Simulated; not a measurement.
# What PBE and CCSD(T) cost for BSiHOCl

BSiHOCl has 5 atoms, and is taken here with a charge of −1 and with spin multiplicity 1. A run at the CCSD(T)/def2-TZVPPD level (193 basis functions) finished in 48 s, on 2 threads of an Arm Neoverse V2. Every run below took under a minute.

Neighbour distances: Si–O 1.55 Å, B–Cl 1.76 Å, B–Si 1.92 Å, Si–H 1.52 Å. Single points, run with an electronic-structure code. Settings: def2-TZVPPD (193 functions). Each one ran with 2 threads of an Arm Neoverse V2.
- PBE-D4: 2.9 s; energy −850.01327 hartree
- r²SCAN-D4: 4.4 s; energy −850.34771 hartree
- B3LYP-D4: 3.3 s; energy −850.50461 hartree
- PBE0-D4: 2.8 s; energy −850.06738 hartree, HOMO–LUMO gap 2.57 eV
- ωB97M-V: 9.5 s; energy −850.38058 hartree
- CCSD(T) (12 frozen orbitals): 48 s; energy −849.32605 hartree, correlation energy −0.71460 hartree

On like hardware and at like settings, r²SCAN-D4 took about 1.5 times as long as PBE-D4, ωB97M-V about 3.3 times and CCSD(T) about 17 times.

The CCSD(T) run was launched with `dft run in.yaml --threads 2 --pin off --events-out ev --progress --plain --max-ram 4352MiB`.

Each time is the wall time of a single run on a shared host, where other jobs can slow it. The program was a development build of December 2026, and later builds may differ in speed. Unless noted, its times include a search for a lower state from other starts. Results belong to these settings; their convergence is not shown here.
